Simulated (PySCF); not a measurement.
C3H10BClN: results and run times by method

C3H10BClN (SMILES C[N+](C)(C)BCl) has 16 atoms, and is taken here with a charge of +1 and with spin multiplicity 1. A TDDFT calculation at the PBE0/def2-SVPD level (207 basis functions) needed 31 s in PySCF, on 1 thread of an Arm Neoverse V1. Every run below took under a minute.

Neighbour distances include: B–Cl 1.65 Å, C–N 1.48 Å, B–N 1.56 Å, C–H 1.09 Å. TDDFT calculations with polarisability, run with PySCF 2.14.0 (with in-house routines). Settings: density fitting. Hardware for each run: 1 thread of an Arm Neoverse V1.

Method  Basis                         Lowest singlet excitation (eV)  HOMO–LUMO gap (eV)  Wall time  Notes
revPBE  aug-pcSseg-1 (253 functions)  5.26                            5.13                23 s       1 singlet and 5 triplets; Tamm–Dancoff; continuum solvent, dichloromethane
PBE0    def2-SVPD (207 functions)     5.56                            7.37                31 s       6 singlets and 2 triplets; also fields on a grid

No ratio is drawn from the two times, since the runs differ in settings.

Each time is the wall time of a single run on a host shared with other jobs, which makes it rough. Results belong to these settings; their convergence is not shown here.
